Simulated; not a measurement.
How long does r²SCAN take for MgHg3Se4?

The system is a crystal of composition MgHg3Se4. A run at the r²SCAN level (8 atoms, 6×6×6 k mesh) finished in 70 s, on 2 threads of an Arm Neoverse V1. Every run below took under five minutes.

Cell: 8 atoms, space group I-42m, edges of 7.498 Å, angles of 131.8°, 131.8° and 70.5°, 28.69 Å³ per atom. Single points with forces, stress and bands on a path, computed with an electronic-structure code. Settings: a 6×6×6 k mesh; no spin polarisation. Each one ran with 2 threads of an Arm Neoverse V1.

Method  Basis        Gap (eV)  Pressure (GPa)  Largest force (eV/Å)  Wall time
PBE     PAW, 420 eV  none      1.6             0.030                 35 s
r²SCAN  PAW, 500 eV  0.30      0.0             0.001                 70 s

No cost ratio is given, since the runs differ in settings.

The r²SCAN run was launched with:
    dft run input.yaml --threads 2 --pin off --max-ram 3686MiB --backend cpu --events-out ev --progress --plain --runs-dir out

Times are wall-clock times, each measured once on a host shared with other jobs, which makes it rough. The times of the program are those of a development build of December 2026. Gaps are read on the k mesh, which can miss the band edges. Results belong to these settings; their convergence is not shown here.
